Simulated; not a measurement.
# Timings for Mg5SiN2: PBE and r²SCAN

The system is a crystal of composition Mg5SiN2. A run at the r²SCAN level (16 atoms, 10×10×4 k mesh) took 3.7 min, on 1 thread of an Intel Xeon Platinum 8259CL (Cascade Lake). Every run below took under ten minutes.

Cell: 16 atoms, space group Cmcm, edges of 5.938, 5.938 and 13.588 Å, angles of 90°, 90° and 143.5°, 17.80 Å³ per atom. Single points with forces and stress, run with an electronic-structure code. Settings: a 10×10×4 k mesh; no spin polarisation. Each one ran with 1 thread of an Intel Xeon Platinum 8259CL (Cascade Lake).
- PBE (plane waves to 420 eV with PAW; also bands on a path, DOS, populations and fields on a grid): 6.2 min; no gap, pressure 0.0 GPa, largest force 0.002 eV/Å
- r²SCAN (plane waves to 500 eV with PAW): 3.7 min; no gap, pressure −1.5 GPa, largest force 0.142 eV/Å

No cost ratio is given, since the runs differ in settings.

The r²SCAN run was launched with `dft run input.yaml --threads 1 --pin off --max-ram 2560MiB --backend cpu --events-out ev --progress --plain --runs-dir out`.

Times are wall-clock times, each measured once on a shared host, where other jobs can slow it. The program was a development build of December 2026, and later builds may differ in speed. The results hold for the settings shown, and need not be converged.
